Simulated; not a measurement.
# How long does B2GP-PLYP take for CH8AlGaSi?

CH8AlGaSi (SMILES C[SiH2][AlH][GaH2]) has 12 atoms, and is taken here as neutral and with spin multiplicity 3, which need not be its ground state. A run at the B2GP-PLYP/def2-SVPD level (170 basis functions) needed 30 s, on 4 threads of an AMD EPYC 7B13 (Zen 3).

Neighbour distances include: Ga–Al 2.33 Å, Al–Si 2.68 Å, Si–C 1.94 Å, Ga–H 1.51 to 1.74 Å. The geometry need not be a minimum. Single point, computed with an electronic-structure code. Settings: def2-mTZVP (123 functions); unrestricted. PBE-QIDH (20 frozen orbitals) took 7.5 s on 4 threads of an AMD EPYC 7B13 (Zen 3). Result: energy −2498.41047 hartree.

Another geometry was used too. Neighbour distances include: Ga–Al 2.47 Å, Al–Si 2.49 Å, Si–C 1.83 Å, Ga–H 1.57 to 1.59 Å. The geometry need not be a minimum. Single point with forces, computed with an electronic-structure code. Settings: def2-SVPD (170 functions); unrestricted. B2GP-PLYP (20 frozen orbitals) took 30 s on 4 threads of an AMD EPYC 7B13 (Zen 3). Result: energy −2498.19679 hartree.

The B2GP-PLYP/def2-SVPD run was launched with `dft run in.yaml --threads 4 --pin off --events-out ev --progress --plain --max-ram 10444MiB`.

Each time is the wall time of a single run on a host shared with other jobs, which makes it rough. The times of the program are those of a development build of December 2026. Unless noted, its times include a search for a lower state from other starts. Results belong to these settings; their convergence is not shown here.
